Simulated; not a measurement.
# Timings for Na2S2: PBE, CCSD(T) and more

Na2S2 has 4 atoms, and is taken here with a charge of −1 and with spin multiplicity 2. A run at the CCSD(T)/def2-TZVPD level (162 basis functions) needed 2.9 min, on 2 threads of an Arm Neoverse V2, building on an earlier run. Every run below took under five minutes.

Neighbour distances: S–S 2.18 Å, Na–S 2.62 to 2.63 Å, Na–Na 3.39 Å. Single points, computed with an electronic-structure code. Settings: def2-TZVPD (162 functions); unrestricted; no search from other starts; started from an earlier run. Hardware for each run: 2 threads of an Arm Neoverse V2.
- BLYP-D4: 6.0 s; energy −1121.12033 hartree
- PBE-D4 (also forces): 5.0 s; energy −1120.54865 hartree
- B97M-V: 23 s; energy −1120.82974 hartree
- r²SCAN-D4: 11 s; energy −1121.00108 hartree
- PBE0-D4: 8.0 s; energy −1120.63572 hartree
- CCSD(T) (12 frozen orbitals): 2.9 min; energy −1119.65540 hartree, correlation energy −0.76153 hartree

No ratio to PBE-D4 is drawn for the higher levels, since the runs differ in settings. The highest filled level lies above zero in at least one run, where the extra charge is then held only by the finite basis.

The CCSD(T) run was launched with `dft run in.yaml --threads 2 --pin off --events-out ev --progress --plain --max-ram 4352MiB`.

Each time is the wall time of a single run on a host shared with other jobs, which makes it rough. The times of the program are those of a development build of December 2026. Results belong to these settings; their convergence is not shown here.
